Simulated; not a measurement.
C7H4F2: results and run times by method

C7H4F2 (SMILES FC=CC#CC#CCF) has 13 atoms, and is taken here as neutral and with spin multiplicity 1. A run at the r²SCAN-D4/def2-SVP level (146 basis functions) finished in 1.9 s, on 4 threads of an Arm Neoverse V1. Every run below took under ten seconds.

Neighbour distances: C–F 1.34 to 1.38 Å, C–C 1.21 to 1.44 Å, C–H 1.08 to 1.10 Å. Single points, computed with an electronic-structure code. Each one ran with 4 threads of an Arm Neoverse V1.

Method     Basis                     Energy (hartree)  Wall time  Notes
r²SCAN-D4  def2-SVP (146 functions)  −468.07543        1.9 s      no search from other starts
HF         STO-3G (49 functions)     −460.02870        0.20 s

No cost ratio is given, since the runs differ in settings.

The r²SCAN-D4/def2-SVP run was launched with:
    dft run input.yaml --threads 4 --pin off --max-ram 7830MiB --events-out events.jsonl --progress --plain --runs-dir runs

Each time is the wall time of a single run on a host shared with other jobs, which makes it rough. The program was a development build of December 2026, and later builds may differ in speed. Unless noted, its times include a search for a lower state from other starts. The results hold for the settings shown, and need not be converged.
